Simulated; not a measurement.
# Timings for CHOSi: PBE, CCSD(T) and more

CHOSi (SMILES OC#[Si-]) has 4 atoms, and is taken here with a charge of −1 and with spin multiplicity 1. A run at the CCSD(T)/def2-TZVPPD level (142 basis functions) finished in 6.0 s, on 2 threads of an Arm Neoverse V2. Every run below took under ten seconds.

Neighbour distances: Si–C 1.65 Å, C–O 1.36 Å, O–H 0.96 Å. The geometry need not be a minimum. Single points, run with an electronic-structure code. Settings: def2-TZVPPD (142 functions). Hardware for each run: 2 threads of an Arm Neoverse V2.
- PBE-D4: 1.1 s; energy −403.14039 hartree
- r²SCAN-D4: 2.3 s; energy −403.31856 hartree
- B3LYP-D4: 1.5 s; energy −403.43008 hartree
- PBE0-D4: 1.4 s; energy −403.15537 hartree, HOMO–LUMO gap 3.26 eV
- ωB97M-V: 4.9 s; energy −403.35037 hartree
- CCSD(T) (7 frozen orbitals): 6.0 s; energy −402.74929 hartree, correlation energy −0.56395 hartree

On like hardware and at like settings, r²SCAN-D4 took about 2.2 times as long as PBE-D4, ωB97M-V about 4.6 times and CCSD(T) about 5.7 times. The highest filled level lies above zero in at least one run, where the extra charge is then held only by the finite basis.

The CCSD(T) run was launched with `dft run in.yaml --threads 2 --pin off --events-out ev --progress --plain --max-ram 4352MiB`.

Times are wall-clock times, each measured once on a host shared with other jobs, which makes it rough. The times of the program are those of a development build of December 2026. Unless noted, its times include a search for a lower state from other starts. Results belong to these settings; their convergence is not shown here.
